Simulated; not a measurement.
# The cost of calculations on C3H4BBrN2

C3H4BBrN2 (SMILES Bn1cncc1Br) has 11 atoms, and is taken here as neutral and with spin multiplicity 1. A run at the CCSD(T)/def2-SVP level (136 basis functions) needed 57 s, on 2 threads of an Arm Neoverse V2.

Neighbour distances include: C–Br 1.87 Å, C–N 1.30 to 1.40 Å, C–C 1.37 Å, B–N 1.43 Å. Single points, run with an electronic-structure code. Hardware for each run: 2 threads of an Arm Neoverse V2.

| Method | Basis | Energy (hartree) | Correlation energy (hartree) | Wall time | Notes |
| --- | --- | --- | --- | --- | --- |
| MP2 | def2-TZVPP (290 functions) | −2823.26622 | −1.24262 | 17 s | 15 frozen orbitals |
| CCSD(T) | def2-SVP (136 functions) | −2822.52261 | −1.09461 | 57 s | 15 frozen orbitals |

No cost ratio is given, since the runs differ in settings.

Another geometry was used too. Neighbour distances include: C–Br 1.87 Å, C–N 1.29 to 1.39 Å, C–C 1.36 Å, B–N 1.42 Å. Single point, computed with an electronic-structure code. Settings: def2-SVP (136 functions); no search from other starts. r²SCAN-D4 took 3.3 s on 2 threads of an Arm Neoverse V2. Result: energy −2824.58656 hartree, HOMO–LUMO gap 3.49 eV.

The CCSD(T)/def2-SVP run was launched with `dft run input.yaml --threads 2 --pin off --max-ram 5220MiB --events-out events.jsonl --progress --plain --runs-dir runs`.

Times are wall-clock times, each measured once on a shared host, where other jobs can slow it. The program was a development build of December 2026, and later builds may differ in speed. Unless noted, its times include a search for a lower state from other starts. Results belong to these settings; their convergence is not shown here.
